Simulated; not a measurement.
# What HF and r²SCAN cost for CH2AlSeSi

CH2AlSeSi (SMILES C1=[Si][AlH][Se]1) has 6 atoms, and is taken here as neutral and with spin multiplicity 2. A run at the r²SCAN-D4/def2-SVP level (92 basis functions) needed 3.6 s, on 2 threads of an Arm Neoverse V2. Every run below took under ten seconds.

Neighbour distances include: Al–Se 2.36 Å, C–Se 1.94 Å, Al–Si 2.40 Å, Si–C 1.82 Å. Single points, computed with an electronic-structure code. Settings: unrestricted. Hardware for each run: 2 threads of an Arm Neoverse V2.
- r²SCAN-D4 (def2-SVP, 92 functions; no search from other starts): 3.6 s; energy −2972.15292 hartree
- HF (STO-3G, 43 functions): 0.56 s; energy −2936.67530 hartree

No cost ratio is given, since the runs differ in settings. ⟨S²⟩ of the unrestricted determinant reaches 1.00, against 0.75 for a pure spin state.

The r²SCAN-D4/def2-SVP run was launched with `dft run input.yaml --threads 2 --pin off --max-ram 4350MiB --events-out events.jsonl --progress --plain --runs-dir runs`.

Each time is the wall time of a single run on a shared host, where other jobs can slow it. The times of the program are those of a development build of December 2026. Unless noted, its times include a search for a lower state from other starts. Results belong to these settings; their convergence is not shown here.
